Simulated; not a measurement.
# Timings for CH5FNNbS: SVWN5 and r²SCAN50

CH5FNNbS has 10 atoms, and is taken here with a charge of +1 and with spin multiplicity 2. A run at the r²SCAN50/def2-mTZVPP level (152 basis functions) needed 18 s, on 4 threads of an Intel Xeon Platinum 8581C (Emerald Rapids).

Neighbour distances include: Nb–S 2.14 Å, Nb–F 1.87 Å, Nb–N 1.94 Å, Nb–C 2.14 Å. Single points, run with an electronic-structure code. Settings: unrestricted; core potential. Each run used 4 threads of an Intel Xeon Platinum 8581C (Emerald Rapids).
- SVWN5 (def2-mTZVP, 127 functions; scalar-relativistic): 2.5 s; energy −648.92912 hartree
- r²SCAN50 (def2-mTZVPP, 152 functions; also forces): 18 s; energy −650.51109 hartree

No ratio is drawn from the two times, since the runs differ in settings.

The r²SCAN50/def2-mTZVPP run was launched with `dft run in.yaml --threads 4 --pin off --events-out ev --progress --plain --max-ram 10444MiB`.

Times are wall-clock times, each measured once on a shared host, where other jobs can slow it. The program was a development build of December 2026, and later builds may differ in speed. Unless noted, its times include a search for a lower state from other starts. Results belong to these settings; their convergence is not shown here.
